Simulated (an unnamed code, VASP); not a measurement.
# How long does r²SCAN take for ULa2As3?

The system is a crystal of composition ULa2As3. A relaxation at fixed volume at the r²SCAN-D4+U level (6 atoms, 6×6×6 k mesh) needed 91 s in the unnamed code, on 8 threads of an Arm Neoverse V2, building on an earlier run.

Starting cell: 6 atoms, space group Immm, edges of 7.497 Å, angles of 146.2°, 131.5° and 60.4°, 29.01 Å³ per atom. Relaxation at fixed volume, computed with the unnamed code. Further output: populations. Settings: plane waves to 500 eV with PAW; a 6×6×6 k mesh; spin-polarised; started from an earlier run. r²SCAN-D4+U (U = 2 eV on U) took 91 s on 8 threads of an Arm Neoverse V2. Result: no gap, net moment 2.91 μB.

The cell is the same as at the start above. Single point with forces, stress and populations, run with VASP 6.6.1. Settings: plane waves to 500 eV with PAW (As, La, U); a 6×6×6 k mesh; spin-polarised; PBE+U (U = 4 eV on U). Result: no gap, pressure 0.0 GPa, largest force 0.058 eV/Å, net moment 2.85 μB.

The r²SCAN-D4+U run was launched with `dft run input.yaml --threads 8 --pin off --max-ram 12288MiB --backend cpu --events-out ev --progress --plain --runs-dir out`.

Each time is the wall time of a single run on a host shared with other jobs, which makes it rough. The unnamed code was a development build of December 2026, and later builds may differ in speed. Some runs may not have reached the lowest state. The results hold for the settings shown, and need not be converged.
